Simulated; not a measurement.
# C3H18Al3N3: results and run times by method

C3H18Al3N3 has 27 atoms, and is taken here as neutral and with spin multiplicity 1. A run at the RPA@PBE/def2-SVP level (228 basis functions) took 8.5 s, on 4 threads of an Arm Neoverse V2, building on an earlier run. Every run below took under a minute.

Neighbour distances include: Al–N 1.97 to 1.98 Å, C–N 1.49 Å, Al–H 1.61 Å, N–H 1.03 Å. Single points, computed with an electronic-structure code. Settings: no search from other starts. Each run used 4 threads of an Arm Neoverse V2.

| Method | Basis | Energy (hartree) | Correlation energy (hartree) | HOMO–LUMO gap (eV) | Wall time | Notes |
| --- | --- | --- | --- | --- | --- | --- |
| PBE-D4 | def2-SVP (228 functions) | −1015.63176 | – | 5.82 | 3.8 s | started from an earlier run |
| r²SCAN-D4 | def2-TZVP (405 functions) | −1016.75004 | – | 6.28 | 15 s | started from an earlier run |
| HF | 6-31G (129 functions) | −1013.12637 | – | 13.73 | 1.2 s |  |
| B3LYP-D4 | 6-31G (129 functions) | −1016.80462 | – | 7.49 | 3.1 s |  |
| PBE0-D4 | def2-SVP (228 functions) | −1015.75756 | – | 7.91 | 6.5 s | started from an earlier run |
| PBE-QIDH | def2-TZVP (405 functions) | −1015.98801 | – | – | 27 s | 21 frozen orbitals; started from an earlier run |
| MP2 | def2-SVP (228 functions) | −1014.10780 | −1.18732 | – | 4.7 s | 21 frozen orbitals; started from an earlier run |
| RPA@PBE | def2-SVP (228 functions) | −1014.88126 | −2.04162 | – | 8.5 s | 21 frozen orbitals; started from an earlier run |

With matching settings and hardware, B3LYP-D4/6-31G took about 2.5 times as long as HF/6-31G. No ratio to HF/6-31G is drawn for the other higher levels, since the runs differ in settings.

The RPA@PBE/def2-SVP run was launched with `dft run in.yaml --threads 4 --pin off --events-out ev --progress --plain --max-ram 6963MiB`.

Each time is the wall time of a single run on a host shared with other jobs, which makes it rough. The times of the program are those of a development build of December 2026. Results belong to these settings; their convergence is not shown here.
